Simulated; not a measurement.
# What r²SCAN and CCSD(T) cost for C4H6N2Si

C4H6N2Si (SMILES [SiH3]c1cncnc1) has 13 atoms, and is taken here as neutral and with spin multiplicity 1. A run at the CCSD(T)/def2-SVP level (132 basis functions) needed 24 s, on 2 threads of an Intel Xeon Platinum 8259CL (Cascade Lake). Every run below took under a minute.

Neighbour distances include: Si–C 1.88 Å, C–N 1.33 Å, C–C 1.41 Å, Si–H 1.49 Å. Single points, computed with an electronic-structure code. Hardware for each run: 2 threads of an Intel Xeon Platinum 8259CL (Cascade Lake).
- MP2 (def2-TZVPP, 312 functions; 11 frozen orbitals): 15 s; energy −554.02901 hartree, correlation energy −1.13563 hartree
- CCSD(T) (def2-SVP, 132 functions; 11 frozen orbitals): 24 s; energy −553.51181 hartree, correlation energy −1.01641 hartree

No ratio is drawn from the two times, since the runs differ in settings.

Another geometry was used too. Neighbour distances include: Si–C 1.89 Å, C–N 1.32 Å, C–C 1.39 Å, Si–H 1.46 Å. Single point, computed with an electronic-structure code. Settings: def2-SVP (132 functions); no search from other starts. r²SCAN-D4 took 2.7 s on 2 threads of an Intel Xeon Platinum 8259CL (Cascade Lake). Result: energy −554.54802 hartree, HOMO–LUMO gap 4.00 eV.

The CCSD(T)/def2-SVP run was launched with `dft run input.yaml --threads 2 --pin off --max-ram 5220MiB --events-out events.jsonl --progress --plain --runs-dir runs`.

Times are wall-clock times, each measured once on a shared host, where other jobs can slow it. The times of the program are those of a development build of December 2026. Unless noted, its times include a search for a lower state from other starts. Results belong to these settings; their convergence is not shown here.
